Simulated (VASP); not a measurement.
# ZnPbF6 at 2 levels of theory: results, times and hardware

The system is a disordered cell of composition ZnPbF6. A run at the r²SCAN level (8 atoms, 4×4×4 shifted k mesh) finished in 14 min in VASP, with 1 MPI rank on an AMD EPYC 7R13 (Zen 3).

Cell: 8 atoms, edges of 4.878, 4.738 and 5.306 Å, angles of 111.9°, 99.7° and 88.1°, 14.01 Å³ per atom. Single points with forces and stress, computed with VASP 6.6.1. Settings: a 4×4×4 shifted k mesh; no spin polarisation. Each run used 1 MPI rank on an AMD EPYC 7R13 (Zen 3).
- RPBE (plane waves to 520 eV with PAW (F, Pb_d, Zn)): 3.0 min; no gap, pressure 4.4 GPa, largest force 4.884 eV/Å
- r²SCAN (plane waves to 580 eV with PAW (F, Pb_d, Zn)): 14 min; no gap, pressure −3.4 GPa, largest force 4.991 eV/Å

No ratio is drawn from the two times, since the runs differ in settings. The forces show that the atoms are well away from equilibrium. The time of r²SCAN includes a first step with PBE, which took 3.3 min. A busy host probably lengthened the runs of RPBE and r²SCAN.

Each step of the r²SCAN run was launched with `mpirun -np 1 vasp_std > vasp.out`.

Times are wall-clock times, each measured once on a host shared with other jobs, which makes it rough. The results hold for the settings shown, and need not be converged.
